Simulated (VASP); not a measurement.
# The cost of calculations on ScAl7N8

The system is a periodic cell of composition ScAl7N8. A run at the HSE06 level (96 atoms, 1×1×1 k mesh) needed 9.8 min in VASP, on one NVIDIA H100 GPU and 4 MPI ranks on an AMD EPYC 7R13 (Zen 3).

Cell: 96 atoms, space group P1, edges of 9.468, 11.004 and 10.016 Å, angles of 90°, 10.87 Å³ per atom. Single points with forces and stress, computed with VASP 6.6.1. Settings: a 1×1×1 k mesh; no spin polarisation.

| Method | Basis | Gap (eV) | Pressure (GPa) | Largest force (eV/Å) | Wall time | Hardware | Notes |
| --- | --- | --- | --- | --- | --- | --- | --- |
| r²SCAN | PAW (Al, N, Sc_sv), 660 eV | 4.41 | −0.6 | 0.569 | 5.4 min | 1 × NVIDIA H100 + 1 MPI rank, AMD EPYC 7R13 (Zen 3) | also fields on a grid |
| HSE06 | PAW (Al, N, Sc_sv), 520 eV | 5.28 | −1.2 | 0.443 | 9.8 min | 1 × NVIDIA H100 + 4 MPI ranks, AMD EPYC 7R13 (Zen 3) | PRECFOCK = Fast |

No cost ratio is given, since the runs differ in hardware and settings. The times of r²SCAN and HSE06 include a first step with PBE, which took 84 s and 2.7 min. A busy host probably lengthened the run of r²SCAN.

Each step of the HSE06 run was launched with `mpirun -np 4 vasp_gam > vasp.out`.

Times are wall-clock times, each measured once on a host shared with other jobs, which makes it rough. Other jobs may have used the GPU too. Gaps are read on the k mesh, which can miss the band edges. The results hold for the settings shown, and need not be converged.
